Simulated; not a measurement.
CH8SSi2 at 8 levels of theory: results, times and hardware

CH8SSi2 (SMILES [SiH3][SiH2]CS) has 12 atoms, and is taken here as neutral and with spin multiplicity 1. A run at the CCSD(T)/def2-TZVPP level (269 basis functions) needed 53 s, on 4 threads of an Intel Xeon Platinum 8581C (Emerald Rapids). Every run below took under a minute.

Neighbour distances include: Si–Si 2.34 Å, C–S 1.81 Å, Si–C 1.88 Å, S–H 1.34 Å. Single points, run with an electronic-structure code. Hardware for each run: 4 threads of an Intel Xeon Platinum 8581C (Emerald Rapids).

Method     Basis                       Energy (hartree)  Correlation energy (hartree)  HOMO–LUMO gap (eV)  Dipole (D)  Wall time  Notes
PBE-D4     def2-TZVPP (269 functions)  −1019.60156       –                             4.36                0.91        1.5 s      also forces
r²SCAN-D4  def2-TZVPP (269 functions)  −1020.02521       –                             4.86                1.01        2.5 s      also forces
PBE0-D4    def2-TZVPP (269 functions)  −1019.70395       –                             6.41                –           2.0 s
ωB97M-V    def2-TZVPP (269 functions)  −1020.02428       –                             10.35               0.96        6.5 s      also forces
ωB97X-V    def2-TZVPP (269 functions)  −1019.97128       –                             10.79               –           4.5 s
B2PLYP     def2-TZVPP (269 functions)  −1019.71573       –                             –                   –           3.4 s      16 frozen orbitals
MP2        def2-QZVPP (507 functions)  −1018.65020       −0.65618                      –                   –           14 s       16 frozen orbitals
CCSD(T)    def2-TZVPP (269 functions)  −1018.67224       −0.70952                      –                   –           53 s       16 frozen orbitals

With matching settings and hardware, r²SCAN-D4/def2-TZVPP took about 1.7 times as long as PBE-D4/def2-TZVPP, and ωB97M-V/def2-TZVPP about 4.3 times. No ratio to PBE-D4/def2-TZVPP is drawn for the other higher levels, since the runs differ in settings.

The CCSD(T)/def2-TZVPP run was launched with:
    dft run in.yaml --threads 4 --pin off --events-out ev --progress --plain --max-ram 10444MiB

Times are wall-clock times, each measured once on a shared host, where other jobs can slow it. The times of the program are those of a development build of December 2026. Unless noted, its times include a search for a lower state from other starts. Results belong to these settings; their convergence is not shown here.
